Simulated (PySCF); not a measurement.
# Timings for C3H4O4: B3LYP and PBE0

C3H4O4 (SMILES O=COCOC=O) has 11 atoms, and is taken here as neutral and with spin multiplicity 1. A TDDFT calculation at the PBE0/def2-SVPD level (184 basis functions) took 22 s in PySCF, on 1 thread of an Intel Xeon Platinum 8488C (Sapphire Rapids). Every run below took under a minute.

Neighbour distances: C–O 1.19 to 1.41 Å, C–H 1.10 Å. TDDFT calculation with polarisability and fields on a grid, computed with PySCF 2.14.0 (with in-house routines). Settings: def2-SVPD (184 functions); density fitting. PBE0 (6 singlets and 2 triplets) took 22 s on 1 thread of an Intel Xeon Platinum 8488C (Sapphire Rapids). Result: lowest singlet excitation 5.93 eV, HOMO–LUMO gap 8.29 eV.

Another geometry was used too. Neighbour distances: C–O 1.19 to 1.41 Å, C–H 1.10 to 1.11 Å. TDDFT calculation with polarisability, run with PySCF 2.14.0 (with in-house routines). Settings: def2-SVPD (184 functions); density fitting; continuum solvent, tetrahydrofuran. B3LYP (6 singlets) took 19 s on 1 thread of an Intel Xeon Platinum 8581C (Emerald Rapids). Result: lowest singlet excitation 5.91 eV, HOMO–LUMO gap 7.77 eV.

Times are wall-clock times, each measured once on a shared host, where other jobs can slow it. Results belong to these settings; their convergence is not shown here.
